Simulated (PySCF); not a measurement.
How long does TPSSh take for C2DyN2?

C2DyN2 has 5 atoms, and is taken here as neutral and with spin multiplicity 1. A run at the TPSSh level (87 basis functions) needed 4.8 s in PySCF, on 2 threads of an Arm Neoverse V1, building on an earlier run. Every run below took under ten seconds.

Neighbour distances: Dy–N 2.43 Å, Dy–C 2.70 Å, C–N 1.18 Å. Single points with forces, computed with PySCF 2.14.0. Settings: Dy lcecp-0-SVP with ECP56, N def2-SVP, C def2-SVP (87 functions); density fitting; 10 f electrons in the core, outside the multiplicity; started from an earlier run. Each run used 2 threads of an Arm Neoverse V1.

Method  Energy (hartree)  HOMO–LUMO gap (eV)  Dipole (D)  Wall time
revPBE  −216.50067        3.74                0.97        3.8 s
TPSSh   −216.51759        4.93                1.12        4.8 s

No ratio is drawn from the two times, because of a start from an earlier run.

The TPSSh run was launched with:
    OMP_NUM_THREADS=2 python run.py

Each time is the wall time of a single run on a host shared with other jobs, which makes it rough. Results belong to these settings; their convergence is not shown here.
